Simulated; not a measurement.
W17AlS36 at 3 levels of theory: results, times and hardware

The system is a supercell of composition W17AlS36. A run at the HSE06 level (54 atoms, 1×1×1 shifted k mesh) needed 1.8 min, on one NVIDIA H100 GPU and 2 threads of an AMD EPYC 7R13 (Zen 3), building on an earlier run. Every run below took under five minutes.

Cell: 54 atoms, edges of 9.381, 9.381 and 12.165 Å, angles of 90°, 90° and 120°, 17.17 Å³ per atom. Single points with forces, run with an electronic-structure code. Settings: a 1×1×1 shifted k mesh; spin-polarised; total moment held. Each run used one NVIDIA H100 GPU and 2 threads of an AMD EPYC 7R13 (Zen 3).

Method  Basis                         Gap (eV)  Largest force (eV/Å)  Net moment (μB)  Wall time  Notes
PBE     PAW (an earlier set), 550 eV  0.23      0.009                 1.00             2.9 s
r²SCAN  PAW (an earlier set), 500 eV  0.41      0.347                 1.00             25 s
HSE06   PAW (an earlier set), 420 eV  –         0.578                 –                1.8 min    started from an earlier run; also populations, field gradients and analysis of states

No ratio to PBE is drawn for r²SCAN or HSE06, since the runs differ in settings. At one k point in this cell, the results of HSE06 may be off.

Times are wall-clock times, each measured once on a shared host, where other jobs can slow it. Other jobs may have used the GPU too. The times of the program are those of a development build of December 2026. With spin, its times can include a search for a lower state. Gaps lie between the cell's highest filled and lowest empty level on the k mesh. The 1×1×1 mesh is coarse, and a denser one would cost more. Some runs may not have reached the lowest state. The results hold for the settings shown, and need not be converged.
